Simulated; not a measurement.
Timings for CNiO2: PBE, PBE0 and more

CNiO2 has 4 atoms, and is taken here with a charge of −1 and with spin multiplicity 2. A run at the PBE0-D4/def2-SVPD level (100 basis functions) finished in 14 s, on 4 threads of an Arm Neoverse N1.

Neighbour distances: Ni–C 1.98 Å, C–O 1.22 Å. Single points, run with an electronic-structure code. Settings: unrestricted. Hardware for each run: 4 threads of an Arm Neoverse N1.

Method     Basis                      Energy (hartree)  Wall time  Notes
LDA        def2-TZVPPD                −1692.98393       24 s
PBE-D4     def2-TZVPPD                −1696.60810       52 s
r²SCAN-D4  def2-TZVPPD                −1696.91598       2.0 min
B3LYP-D4   def2-TZVPPD                −1697.07128       27 s
PBE0-D4    def2-SVPD (100 functions)  −1696.14666       14 s
ωB97M-V    def2-TZVPPD                −1696.87024       91 s
B2PLYP     def2-TZVPPD                −1696.71546       73 s       8 frozen orbitals

No ratio to PBE-D4/def2-TZVPPD is drawn for the higher levels, because of different settings or searches for a lower state. ⟨S²⟩ of the unrestricted determinant reaches 1.10, against 0.75 for a pure spin state.

The PBE0-D4/def2-SVPD run was launched with:
    dft run input.yaml --threads 4 --pin off --max-ram 10240MiB --backend cpu --events-out ev --progress --plain --runs-dir out

Times are wall-clock times, each measured once on a host shared with other jobs, which makes it rough. The program was a development build of December 2026, and later builds may differ in speed. Unless noted, its times include a search for a lower state from other starts. Results belong to these settings; their convergence is not shown here.
